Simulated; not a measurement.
# Timings for C6H18Mo2: PBE, MP2 and more

C6H18Mo2 has 26 atoms, and is taken here as neutral and with spin multiplicity 1. A run at the MP2/def2-TZVP level (374 basis functions) finished in 52 s, on 4 threads of an Arm Neoverse V1, building on an earlier run.

Neighbour distances: Mo–Mo 2.21 Å, Mo–C 2.10 Å, C–H 1.10 to 1.11 Å. Single points, computed with an electronic-structure code. Settings: def2-TZVP (374 functions); no search from other starts; core potential; started from an earlier run. Each one ran with 4 threads of an Arm Neoverse V1.
- PBE-D4: 9.0 s; energy −375.71167 hartree, HOMO–LUMO gap 3.01 eV
- B97M-V: 36 s; energy −375.96331 hartree, HOMO–LUMO gap 3.19 eV
- r²SCAN-D4: 16 s; energy −375.89632 hartree, HOMO–LUMO gap 3.28 eV
- PBE0-D4 (also forces): 23 s; energy −375.63500 hartree, HOMO–LUMO gap 4.88 eV
- ωB97X-V: 43 s; energy −375.76059 hartree, HOMO–LUMO gap 9.14 eV
- MP2 (6 frozen orbitals): 52 s; energy −374.84396 hartree, correlation energy −2.21085 hartree

No ratio to PBE-D4 is drawn for the higher levels, because of different settings or a start from an earlier run.

The MP2 run was launched with `dft run in.yaml --threads 4 --pin off --events-out ev --progress --plain --max-ram 6963MiB`.

Times are wall-clock times, each measured once on a host shared with other jobs, which makes it rough. The program was a development build of December 2026, and later builds may differ in speed. The results hold for the settings shown, and need not be converged.
